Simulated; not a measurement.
# How long does HSE06 take for Mg4O4?

The system is an interface cell of composition Mg4O4. A run at the HSE06 level (8 atoms, 3×4×2 k mesh) needed 46 s, on one NVIDIA H100 GPU and 2 threads of an AMD EPYC 7R13 (Zen 3).

Cell: 8 atoms, edges of 5.215, 3.230 and 5.682 Å, angles of 90°. Single points with forces, populations and analysis of states, run with an electronic-structure code. Settings: a 3×4×2 k mesh; no spin polarisation. Each run used one NVIDIA H100 GPU and 2 threads of an AMD EPYC 7R13 (Zen 3).
- r²SCAN (plane waves to 500 eV with PAW): 18 s; gap 4.30 eV
- HSE06 (plane waves to 420 eV with PAW; also fields on a grid): 46 s; gap 5.24 eV

No cost ratio is given, since the runs differ in settings.

The HSE06 run was launched with `dft run in.yaml --threads 2 --pin off --max-ram 30400MiB --runs-dir r --events-out ev --progress --plain --backend cuda --devices 0, --max-vram 18GiB`.

Each time is the wall time of a single run on a host shared with other jobs, which makes it rough. Other jobs may have used the GPU too. The program was a development build of December 2026, and later builds may differ in speed. Gaps lie between the cell's highest filled and lowest empty level on the k mesh. The results hold for the settings shown, and need not be converged.
